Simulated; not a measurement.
# What PBE and CCSD(T) cost for LiAsH2

LiAsH2 has 4 atoms, and is taken here with a charge of +1 and with spin multiplicity 2. A run at the CCSD(T)/def2-QZVPP level (184 basis functions) needed 5.7 min, on 1 thread of an Arm Neoverse V2. Every run below took under ten minutes.

Neighbour distances: As–H 1.52 to 1.53 Å. No bond of normal length joins AsH2 and Li, which come within 3.37 Å. Single points, computed with an electronic-structure code. Settings: def2-QZVPP (184 functions). Each run used 1 thread of an Arm Neoverse V2.

| Method | Energy (hartree) | Correlation energy (hartree) | Wall time | Notes |
| --- | --- | --- | --- | --- |
| BLYP | −2244.42867 | – | 6.0 s | unrestricted |
| PBE | −2244.01746 | – | 4.5 s | unrestricted |
| B97M-V | −2243.99401 | – | 19 s | unrestricted |
| r²SCAN | −2244.37025 | – | 11 s | unrestricted |
| HF | −2242.63868 | – | 4.5 s | unrestricted |
| B3LYP | −2244.43450 | – | 7.5 s | unrestricted |
| PBE0 | −2244.08801 | – | 7.0 s | unrestricted |
| ωB97M-V | −2244.23951 | – | 22 s | unrestricted |
| B2PLYP | −2243.95304 | – | 11 s | 15 frozen orbitals; unrestricted |
| CCSD(T) | −2242.80184 | −0.16799 | 5.7 min | 15 frozen orbitals; restricted open-shell |

No ratio to PBE is drawn for the higher levels, because of different settings or searches for a lower state.

The CCSD(T) run was launched with `dft run in.yaml --threads 1 --pin off --events-out ev --progress --plain --max-ram 2393MiB`.

Each time is the wall time of a single run on a host shared with other jobs, which makes it rough. The times of the program are those of a development build of December 2026. Unless noted, its times include a search for a lower state from other starts. The results hold for the settings shown, and need not be converged.
